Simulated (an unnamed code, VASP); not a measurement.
# How long does HSE06 take for Zn34InO36?

The system is a supercell of composition Zn34InO36 with a charge of −1 per cell. A run at the HSE06 level (71 atoms, 1×1×1 k mesh) took 63 s in the unnamed code, on 8 threads of an AMD EPYC 9R45 (Zen 5).

Cell: 71 atoms, edges of 9.840, 9.840 and 10.588 Å, angles of 90°, 90° and 120°, 12.50 Å³ per atom. Single points with forces, computed with the unnamed code. Settings: no spin polarisation. Hardware for each run: 8 threads of an AMD EPYC 9R45 (Zen 5).

| Method | Basis | k mesh | Gap (eV) | Largest force (eV/Å) | Wall time |
| --- | --- | --- | --- | --- | --- |
| PBE | PAW (an earlier set), 420 eV | 1×1×1 shifted | 1.78 | 0.121 | 5.8 s |
| r²SCAN | PAW (an earlier set), 500 eV | 1×1×1 | 0.73 | 0.263 | 5.4 s |
| HSE06 | PAW (an earlier set), 420 eV | 1×1×1 | 1.96 | 0.427 | 63 s |

No ratio to PBE is drawn for r²SCAN or HSE06, since the runs differ in settings.

The cell is the same as above. Single points with forces, stress and fields on a grid, run with VASP 6.6.1. Settings: a 1×1×1 k mesh; no spin polarisation.

| Method | Basis | Largest force (eV/Å) | Hardware |
| --- | --- | --- | --- |
| PBE | PAW (In_d, O, Zn), 520 eV | 0.059 | 1 MPI rank, Intel Xeon (Emerald Rapids) |
| r²SCAN | PAW (In_d, O, Zn), 580 eV | 0.200 | 1 × NVIDIA H100 + 1 MPI rank, AMD EPYC 7R13 (Zen 3) |

The HSE06 run was launched with `dft run input.yaml --threads 8 --pin off --max-ram 19783MiB --backend cpu --events-out ev --progress --plain --runs-dir out`.

Each time is the wall time of a single run on a host shared with other jobs, which makes it rough. The unnamed code was a development build of December 2026, and later builds may differ in speed. Gaps lie between the cell's highest filled and lowest empty level on the k mesh. The 1×1×1 mesh is coarse, and a denser one would cost more. The results hold for the settings shown, and need not be converged.
